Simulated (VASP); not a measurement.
# The cost of calculations on Mg4Ti4N4O4

The system is an interface cell of composition Mg4Ti4N4O4. A run at the r²SCAN+rVV10 level (16 atoms, 9×9×1 k mesh) finished in 42 min in VASP, with 1 MPI rank on an Intel Xeon Platinum 8375C (Ice Lake).

Starting cell: 16 atoms, edges of 2.980, 2.980 and 26.810 Å, angles of 90°. Relaxation of the atoms, run with VASP 6.6.1. Settings: plane waves to 520 eV with PAW (Mg, N, O, Ti_sv); an 8×8×1 k mesh; no spin polarisation. PBEsol took 33 min with 1 MPI rank on an Intel Xeon. Result: no gap.

Another structure of this composition: 16 atoms, edges of 2.969, 2.969 and 26.818 Å, angles of 90°. Single point with forces and stress, computed with VASP 6.6.1. Settings: plane waves to 580 eV with PAW (Mg, N, O, Ti_sv); a 9×9×1 k mesh; no spin polarisation. r²SCAN+rVV10 took 42 min with 1 MPI rank on an Intel Xeon Platinum 8375C (Ice Lake). Result: no gap, largest force 0.087 eV/Å.

The time of r²SCAN+rVV10 includes a first step with PBE, which took 9.8 min.

Each step of the r²SCAN+rVV10 run was launched with `mpirun -np 1 vasp_std > vasp.out`.

Each time is the wall time of a single run on a host shared with other jobs, which makes it rough. Results belong to these settings; their convergence is not shown here.
